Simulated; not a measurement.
# C3H6O5S: results and run times by method

C3H6O5S (SMILES COC1COS(=O)(=O)O1) has 15 atoms, and is taken here as neutral and with spin multiplicity 1. A run at the r²SCAN-D4/def2-SVP level (160 basis functions) took 2.2 s, on 4 threads of an Arm Neoverse V2. Every run below took under ten seconds.

Neighbour distances: S–O 1.41 to 1.61 Å, C–O 1.38 to 1.42 Å, C–C 1.55 Å, C–H 1.09 to 1.10 Å. Single points, run with an electronic-structure code. Hardware for each run: 4 threads of an Arm Neoverse V2.

| Method | Basis | Energy (hartree) | Wall time | Notes |
| --- | --- | --- | --- | --- |
| r²SCAN-D4 | def2-SVP (160 functions) | −891.36901 | 2.2 s | no search from other starts |
| HF | STO-3G (55 functions) | −877.67737 | 0.24 s |  |

No ratio is drawn from the two times, since the runs differ in settings.

The r²SCAN-D4/def2-SVP run was launched with `dft run input.yaml --threads 4 --pin off --max-ram 7830MiB --events-out events.jsonl --progress --plain --runs-dir runs`.

Times are wall-clock times, each measured once on a shared host, where other jobs can slow it. The program was a development build of December 2026, and later builds may differ in speed. Unless noted, its times include a search for a lower state from other starts. The results hold for the settings shown, and need not be converged.
